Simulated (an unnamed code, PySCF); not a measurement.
# Timings for C5H8Si: r²SCAN, CCSD(T) and more

C5H8Si (SMILES [SiH3]C1=CC=CC1) has 14 atoms, and is taken here as neutral and with spin multiplicity 1. A run at the CCSD(T)/def2-SVP level (128 basis functions) needed 48 s in the unnamed code, on 2 threads of an AMD EPYC (Zen 3).

Neighbour distances: Si–C 1.87 Å, C–C 1.36 to 1.51 Å, Si–H 1.50 to 1.51 Å, C–H 1.10 to 1.11 Å. Single points, computed with the unnamed code. Each run used 2 threads of an AMD EPYC (Zen 3).

| Method | Basis | Energy (hartree) | Correlation energy (hartree) | Wall time | Notes |
| --- | --- | --- | --- | --- | --- |
| MP2 | def2-TZVPP (309 functions) | −483.89980 | −0.93043 | 38 s | 10 frozen orbitals |
| CCSD(T) | def2-SVP (128 functions) | −483.51660 | −0.85874 | 48 s | 10 frozen orbitals |

No cost ratio is given, since the runs differ in settings.

Another geometry was used too. Neighbour distances: Si–C 1.87 Å, C–C 1.34 to 1.50 Å, Si–H 1.46 to 1.47 Å, C–H 1.07 to 1.09 Å. NMR calculation with field gradients, computed with PySCF 2.14.0 (with in-house routines). Settings: pcSseg-1 (149 functions); density fitting; continuum solvent, acetonitrile; CAM-B3LYP. Result: mean C shielding 53.9 ppm, mean H shielding 26.66 ppm, HOMO–LUMO gap 8.05 eV.

Neighbour distances: Si–C 1.87 Å, C–C 1.34 to 1.50 Å, Si–H 1.46 to 1.47 Å, C–H 1.07 to 1.09 Å. Single point, run with the unnamed code. Settings: def2-SVP (128 functions); no search from other starts. r²SCAN-D4 took 5.7 s on 2 threads of an AMD EPYC (Zen 3). Result: energy −484.41689 hartree, HOMO–LUMO gap 4.02 eV.

The CCSD(T)/def2-SVP run was launched with `dft run input.yaml --threads 2 --pin off --max-ram 5220MiB --events-out events.jsonl --progress --plain --runs-dir runs`.

Times are wall-clock times, each measured once on a shared host, where other jobs can slow it. The unnamed code was a development build of December 2026, and later builds may differ in speed. Unless noted, its times include a search for a lower state from other starts. The results hold for the settings shown, and need not be converged.
